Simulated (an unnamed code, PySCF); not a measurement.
# Timings for CH8GeO2Si: r²SCAN and more

CH8GeO2Si (SMILES [SiH3]OC[O][GeH3]) has 13 atoms, and is taken here as neutral and with spin multiplicity 1. An NMR calculation at the PBE0/pcSseg-1 level (156 basis functions) finished in PySCF.

Neighbour distances include: Ge–O 1.78 Å, Si–O 1.63 Å, C–O 1.37 to 1.39 Å, Ge–H 1.49 to 1.50 Å. Single points, computed with the unnamed code. Each one ran with 4 threads of an Arm Neoverse V1.

| Method | Basis | Energy (hartree) | Wall time | Notes |
| --- | --- | --- | --- | --- |
| r²SCAN-D4 | def2-SVP (132 functions) | −2559.24208 | 1.7 s | no search from other starts |
| HF | STO-3G (50 functions) | −2527.14688 | 0.20 s |  |

No cost ratio is given, since the runs differ in settings.

Another geometry was used too. Neighbour distances include: Ge–O 1.80 Å, Si–O 1.68 Å, C–O 1.38 to 1.40 Å, Ge–H 1.53 to 1.54 Å. NMR calculation with field gradients, run with PySCF 2.14.0 (with in-house routines). Settings: pcSseg-1 (156 functions); density fitting; PBE0. Result: mean C shielding 88.8 ppm, mean H shielding 26.30 ppm, HOMO–LUMO gap 8.43 eV.

The r²SCAN-D4/def2-SVP run was launched with `dft run input.yaml --threads 4 --pin off --max-ram 7830MiB --events-out events.jsonl --progress --plain --runs-dir runs`.

Times are wall-clock times, each measured once on a host shared with other jobs, which makes it rough. The unnamed code was a development build of December 2026, and later builds may differ in speed. Unless noted, its times include a search for a lower state from other starts. The results hold for the settings shown, and need not be converged.
